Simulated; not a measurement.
# LiAlSiH4 at 6 levels of theory: results, times and hardware

LiAlSiH4 has 7 atoms, and is taken here as neutral and with spin multiplicity 1. A run at the CCSD(T)/def2-TZVPP level (159 basis functions) needed 13 s, on 2 threads of an Arm Neoverse V1. Every run below took under a minute.

Neighbour distances include: Al–Si 2.25 Å, Li–Si 2.47 Å, Li–Al 2.98 Å, Si–H 1.62 Å. No bond of normal length joins LiAlSiH2 and H2, which come within 2.88 Å. Single points, computed with an electronic-structure code. Settings: def2-TZVPP (159 functions). Each one ran with 2 threads of an Arm Neoverse V1.
- PBE-D4: 1.5 s; energy −541.47501 hartree
- r²SCAN-D4: 3.9 s; energy −541.72175 hartree
- B3LYP-D4: 2.3 s; energy −541.84471 hartree
- PBE0-D4: 2.3 s; energy −541.52624 hartree, HOMO–LUMO gap 3.59 eV
- ωB97M-V: 9.0 s; energy −541.71675 hartree
- CCSD(T) (10 frozen orbitals): 13 s; energy −540.87693 hartree, correlation energy −0.33446 hartree

On like hardware and at like settings, r²SCAN-D4 took about 2.6 times as long as PBE-D4, ωB97M-V about 6.0 times and CCSD(T) about 8.3 times.

The CCSD(T) run was launched with `dft run in.yaml --threads 2 --pin off --events-out ev --progress --plain --max-ram 4352MiB`.

Times are wall-clock times, each measured once on a shared host, where other jobs can slow it. The times of the program are those of a development build of December 2026. Unless noted, its times include a search for a lower state from other starts. The results hold for the settings shown, and need not be converged.
